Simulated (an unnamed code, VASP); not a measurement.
O: results and run times by method

The system is a periodic cell of composition O. A run at the HSE06 level (1 atom, 1×1×1 k mesh) finished in 9.3 s in the unnamed code, on 4 threads of an Arm Neoverse V2.

Cell: 1 atom, edges of 14.000, 14.400 and 14.800 Å, angles of 90°. Single points, run with the unnamed code. Settings: a 1×1×1 k mesh; spin-polarised; symmetry off. Hardware for each run: 4 threads of an Arm Neoverse V2.

Method  Basis                      Gap (eV)  Net moment (μB)  Wall time  Notes
PBE     PAW (another set), 420 eV  1.08      2.00             44 s
PBEsol  PAW (another set), 420 eV  0.86      2.00             23 s
r²SCAN  PAW (another set), 500 eV  2.44      2.00             13 min     also fields on a grid
HSE06   PAW (another set), 420 eV  4.31      2.00             9.3 s
PBE0    PAW (another set), 420 eV  5.15      2.00             9.0 s

No ratio to PBE is drawn for r²SCAN, HSE06 or PBE0, because of different settings or searches for a lower state. The gap is 3.23 eV wider with HSE06 than with PBE.

The cell is the same as above. Single points with populations, computed with VASP 6.6.1. Settings: a 1×1×1 k mesh; spin-polarised; symmetry off.

Method  Basis            Gap (eV)  Net moment (μB)  Hardware                      Notes
PBEsol  PAW (O), 520 eV  none      2.00             1 MPI rank, Intel Xeon
r²SCAN  PAW (O), 580 eV  2.46      2.00             1 MPI rank, AMD EPYC (Zen 5)  also fields on a grid
HSE06   PAW (O), 520 eV  4.33      2.00             1 MPI rank, Intel Xeon

HSE06 gives a gap of 4.33 eV where PBEsol gives none. r²SCAN and HSE06 include a first step with PBE.

The HSE06 (unnamed code) run was launched with:
    dft run input.yaml --threads 4 --pin off --max-ram 10240MiB --backend cpu --events-out ev --progress --plain --runs-dir out

Each time is the wall time of a single run on a shared host, where other jobs can slow it. The unnamed code was a development build of December 2026, and later builds may differ in speed. With spin, its times can include a search for a lower state. Gaps lie between the cell's highest filled and lowest empty level on the k mesh. The results hold for the settings shown, and need not be converged.
